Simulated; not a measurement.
How long does CCSD(T) take for C4H7BO?

C4H7BO (SMILES BC1(C=C)CO1) has 13 atoms, and is taken here as neutral and with spin multiplicity 1. A run at the CCSD(T)/def2-SVP level (119 basis functions) took 6.6 s, on 2 threads of an Intel Xeon 6975P-C (Granite Rapids). Every run below took under ten seconds.

Neighbour distances include: C–O 1.39 to 1.45 Å, C–C 1.34 to 1.52 Å, B–C 1.54 Å, C–H 1.09 to 1.10 Å. Single points, run with an electronic-structure code. Each one ran with 2 threads of an Intel Xeon 6975P-C (Granite Rapids).

Method   Basis                       Energy (hartree)  Correlation energy (hartree)  Wall time  Notes
MP2      def2-TZVPP (284 functions)  −256.08168        −0.98576                      5.4 s      6 frozen orbitals
CCSD(T)  def2-SVP (119 functions)    −255.69157        −0.88653                      6.6 s      6 frozen orbitals

No ratio is drawn from the two times, since the runs differ in settings.

Another geometry was used too. Neighbour distances include: C–O 1.37 to 1.43 Å, C–C 1.32 to 1.50 Å, B–C 1.56 Å, C–H 1.08 to 1.09 Å. Single point, run with an electronic-structure code. Settings: def2-SVP (119 functions); no search from other starts. r²SCAN-D4 took 1.1 s on 2 threads of an Intel Xeon 6975P-C (Granite Rapids). Result: energy −256.26523 hartree, HOMO–LUMO gap 3.97 eV.

The CCSD(T)/def2-SVP run was launched with:
    dft run input.yaml --threads 2 --pin off --max-ram 5220MiB --events-out events.jsonl --progress --plain --runs-dir runs

Times are wall-clock times, each measured once on a shared host, where other jobs can slow it. The times of the program are those of a development build of December 2026. Unless noted, its times include a search for a lower state from other starts. Results belong to these settings; their convergence is not shown here.
